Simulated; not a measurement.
# Sr5S4 at 3 levels of theory: results, times and hardware

Sr5S4 has 9 atoms, and is taken here as neutral and with spin multiplicity 1. A run at the PBE-QIDH/def2-TZVP level (313 basis functions) took 42 s, on 4 threads of an Intel Xeon at 2.5 GHz, building on an earlier run. Every run below took under a minute.

Neighbour distances: Sr–Sr 4.02 to 4.70 Å, Sr–S 2.71 to 2.97 Å. Single points, computed with an electronic-structure code. Settings: def2-TZVP (313 functions); no search from other starts; core potential. Hardware for each run: 4 threads of an Intel Xeon at 2.5 GHz.

| Method | Energy (hartree) | HOMO–LUMO gap (eV) | Wall time | Notes |
| --- | --- | --- | --- | --- |
| PBE-D4 | −1746.23441 | 0.52 | 13 s | started from an earlier run |
| PBE0-D4 | −1746.32614 | 1.13 | 30 s |  |
| PBE-QIDH | −1745.69646 | – | 42 s | 20 frozen orbitals; started from an earlier run |

No ratio to PBE-D4 is drawn for PBE0-D4 or PBE-QIDH, because of different settings or a start from an earlier run.

The PBE-QIDH run was launched with `dft run in.yaml --threads 4 --pin off --events-out ev --progress --plain --max-ram 6963MiB`.

Times are wall-clock times, each measured once on a shared host, where other jobs can slow it. The times of the program are those of a development build of December 2026. Results belong to these settings; their convergence is not shown here.
